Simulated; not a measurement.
# V2S5: results and run times by method

The system is a crystal of composition V2S5. A run at the r²SCAN level (7 atoms, 4×4×4 k mesh) finished in 68 s, on 2 threads of an Arm Neoverse V1.

Starting cell: 7 atoms, space group C2/m, edges of 7.805, 7.805 and 4.603 Å, angles of 90.6°, 90.6° and 33.1°, 21.86 Å³ per atom. Relaxation of cell and atoms, run with an electronic-structure code. Further output: populations. Settings: plane waves to 420 eV with PAW; a 6×6×4 k mesh; spin-polarised. PBEsol took 2.2 min on 2 threads of a virtual AMD Turin (Zen 5). Result: relaxed volume 21.07 Å³/atom, no gap, net moment 0.46 μB.

Another cell: 7 atoms, space group C2/m, edges of 7.821, 7.821 and 4.632 Å, angles of 90.7°, 90.7° and 33°, 22.06 Å³ per atom. Single point with forces, stress and populations, computed with an electronic-structure code. Settings: plane waves to 500 eV with PAW; a 4×4×4 k mesh; spin-polarised. r²SCAN took 68 s on 2 threads of an Arm Neoverse V1. Result: no gap, pressure 1.0 GPa, largest force 0.675 eV/Å, net moment 0.62 μB.

The forces show that the atoms are well away from equilibrium.

The r²SCAN run was launched with `dft run input.yaml --threads 2 --pin off --max-ram 5120MiB --backend cpu --events-out ev --progress --plain --runs-dir out`.

Each time is the wall time of a single run on a host shared with other jobs, which makes it rough. The times of the program are those of a development build of December 2026. With spin, its times can include a search for a lower state. Some runs may not have reached the lowest state. Results belong to these settings; their convergence is not shown here.
